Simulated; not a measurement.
# C6H16OSn at 3 levels of theory: results, times and hardware

C6H16OSn has 24 atoms, and is taken here with a charge of +1 and with spin multiplicity 2. A run at the PBE0-D4/def2-TZVP level (363 basis functions) finished in 13 s, on one NVIDIA H100 GPU and 2 threads of an AMD EPYC 7R13 (Zen 3).

Neighbour distances include: Sn–O 2.01 Å, Sn–C 2.15 to 2.16 Å, C–O 1.41 Å, C–C 1.52 to 1.53 Å. Single points, computed with an electronic-structure code. Settings: def2-TZVP (363 functions); unrestricted; no search from other starts; core potential. Hardware for each run: one NVIDIA H100 GPU and 2 threads of an AMD EPYC 7R13 (Zen 3).

| Method | Energy (hartree) | Wall time | Notes |
| --- | --- | --- | --- |
| PBE-D4 | −527.21872 | 11 s | started from an earlier run |
| revPBE-D4 | −527.62872 | 15 s | started from an earlier run |
| PBE0-D4 | −527.25974 | 13 s |  |

No ratio to PBE-D4 is drawn for PBE0-D4, since the runs differ in settings.

The PBE0-D4 run was launched with `dft run in.yaml --threads 2 --pin off --events-out ev --progress --plain --max-ram 32768MiB --backend cuda --devices 0, --max-vram 18GiB`.

Times are wall-clock times, each measured once on a shared host, where other jobs can slow it. Other jobs may have used the GPU too. The program was a development build of December 2026, and later builds may differ in speed. Results belong to these settings; their convergence is not shown here.
